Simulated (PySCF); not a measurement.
# Timings for C14H12N4: PBE, B3LYP and more

C14H12N4 (SMILES Nc1nc(-c2ccccc2)cc(-c2ccc[nH]2)n1) has 30 atoms, and is taken here as neutral and with spin multiplicity 1. An NMR calculation at the B3LYP/pcSseg-1 level (366 basis functions) needed 10 min in PySCF, on 1 thread of an Intel Xeon Platinum 8259CL (Cascade Lake).

Neighbour distances: C–N 1.33 to 1.36 Å, C–C 1.38 to 1.47 Å, N–H 1.00 to 1.01 Å, C–H 1.07 to 1.08 Å. NMR calculations, computed with PySCF 2.14.0 (with in-house routines). Settings: pcSseg-1 (366 functions); density fitting. Hardware for each run: 1 thread of an Intel Xeon Platinum 8259CL (Cascade Lake).
- PBE: 7.5 min; mean C shielding 48.6 ppm, mean H shielding 24.56 ppm, HOMO–LUMO gap 2.90 eV
- B3LYP: 10 min; mean C shielding 44.6 ppm, mean H shielding 24.73 ppm, HOMO–LUMO gap 4.21 eV
- PBE0: 5.0 min; mean C shielding 50.3 ppm, mean H shielding 24.50 ppm, HOMO–LUMO gap 4.56 eV

No ratio to PBE is drawn for B3LYP or PBE0, because of possibly different loads on the hosts. A busy host probably lengthened the runs of PBE, B3LYP and PBE0.

Times are wall-clock times, each measured once on a shared host, where other jobs can slow it. The results hold for the settings shown, and need not be converged.
